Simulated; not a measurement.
# What PBEsol and CAM-B3LYP cost for C8H4N2

C8H4N2 has 14 atoms, and is taken here with a charge of −1 and with spin multiplicity 2. A run at the CAM-B3LYP-D4/x2c-TZVPPall level (366 basis functions) needed 39 s, on one NVIDIA H100 GPU and 2 threads of an AMD EPYC 7R13 (Zen 3).

Neighbour distances: C–N 1.18 to 1.48 Å, C–C 0.98 to 1.75 Å, C–H 0.80 to 1.27 Å. No bond of normal length joins C8H3N2 and H, which come within 1.34 Å. The geometry need not be a minimum. Single point with forces, computed with an electronic-structure code. Settings: x2c-TZVPPall (366 functions); unrestricted. CAM-B3LYP-D4 took 39 s on one NVIDIA H100 GPU and 2 threads of an AMD EPYC 7R13 (Zen 3). Result: energy −416.17917 hartree.

Another geometry was used too. Neighbour distances: C–N 1.15 Å, C–C 1.38 to 1.43 Å, C–H 1.08 Å. Single point, run with an electronic-structure code. Settings: ANO-RCC-VTZP (356 functions); unrestricted. PBEsol-D3(BJ)-ATM took 28 s on one NVIDIA H100 GPU and 2 threads of an AMD EPYC 7R13 (Zen 3). Result: energy −414.89318 hartree.

The CAM-B3LYP-D4/x2c-TZVPPall run was launched with `dft run in.yaml --threads 2 --pin off --events-out ev --progress --plain --max-ram 32768MiB --backend cuda --devices 0, --max-vram 18GiB`.

Times are wall-clock times, each measured once on a host shared with other jobs, which makes it rough. Other jobs may have used the GPU too. The program was a development build of December 2026, and later builds may differ in speed. Unless noted, its times include a search for a lower state from other starts. The results hold for the settings shown, and need not be converged.
